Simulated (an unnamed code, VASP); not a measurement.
# Hg4Se3S at 3 levels of theory: results, times and hardware

The system is a crystal of composition Hg4Se3S. A run at the HSE06 level (8 atoms, 2×2×2 k mesh) took 18 s in the unnamed code, on one NVIDIA H100 GPU and 2 threads of an AMD EPYC 7R13 (Zen 3).

Cell: 8 atoms, space group P-43m, edges of 6.120 Å, angles of 90°, 28.65 Å³ per atom. Single points with forces, stress and bands on a path, computed with the unnamed code. Settings: no spin polarisation.
- PBE (plane waves to 420 eV with PAW; 4×4×4 mesh; also fields on a grid): 23 s on 2 threads of an AMD EPYC 7R13 (Zen 3); no gap, pressure 1.7 GPa, largest force 0.007 eV/Å
- r²SCAN (plane waves to 500 eV with PAW; 4×4×4 mesh): 14 s on 2 threads of an AMD EPYC 7R13 (Zen 3); no gap, pressure 0.0 GPa, largest force 0.001 eV/Å
- HSE06 (plane waves to 420 eV with PAW; 2×2×2 mesh; also fields on a grid): 18 s on one NVIDIA H100 GPU and 2 threads of an AMD EPYC 7R13 (Zen 3); no gap, pressure 0.3 GPa, largest force 0.003 eV/Å

No ratio to PBE is drawn for r²SCAN or HSE06, since the runs differ in hardware or settings.

Starting cell: 8 atoms, space group P-43m, edges of 6.192 Å, angles of 90°, 29.67 Å³ per atom. Relaxation of cell and atoms, run with VASP 6.6.1. Settings: plane waves to 550 eV with PAW (Hg, S, Se); a 4×4×4 k mesh; no spin polarisation; r²SCAN with 1 MPI rank on an Intel Xeon. Result: relaxed volume 28.77 Å³/atom, no gap.

r²SCAN includes a first relaxation with PBE.

Each step of the r²SCAN (VASP) run was launched with `mpirun -np 1 vasp_std > vasp.out`.

Each time is the wall time of a single run on a host shared with other jobs, which makes it rough. Other jobs may have used the GPU too. The times of the unnamed code are those of a development build of December 2026. The 2×2×2 mesh is coarse, and a denser one would cost more. The results hold for the settings shown, and need not be converged.
